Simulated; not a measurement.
# What HF and r²SCAN cost for C3H4B

C3H4B (SMILES [CH]1B2CC12) has 8 atoms, and is taken here as neutral and with spin multiplicity 2. A run at the r²SCAN-D4/def2-SVP level (76 basis functions) finished in 3.3 s, on 1 thread of an Intel Xeon Platinum 8175M (Skylake). Every run below took under ten seconds.

Neighbour distances: C–C 1.38 to 1.50 Å, B–C 1.47 to 1.83 Å, C–H 1.07 to 1.09 Å. Single points, run with an electronic-structure code. Settings: unrestricted. Each run used 1 thread of an Intel Xeon Platinum 8175M (Skylake).

| Method | Basis | Energy (hartree) | Wall time | Notes |
| --- | --- | --- | --- | --- |
| r²SCAN-D4 | def2-SVP (76 functions) | −141.25228 | 3.3 s | no search from other starts |
| HF | STO-3G (24 functions) | −138.75978 | 0.28 s |  |

No cost ratio is given, since the runs differ in settings. ⟨S²⟩ of the unrestricted determinant reaches 0.94, against 0.75 for a pure spin state.

The r²SCAN-D4/def2-SVP run was launched with `dft run input.yaml --threads 1 --pin off --max-ram 2610MiB --events-out events.jsonl --progress --plain --runs-dir runs`.

Each time is the wall time of a single run on a host shared with other jobs, which makes it rough. The times of the program are those of a development build of December 2026. Unless noted, its times include a search for a lower state from other starts. Results belong to these settings; their convergence is not shown here.
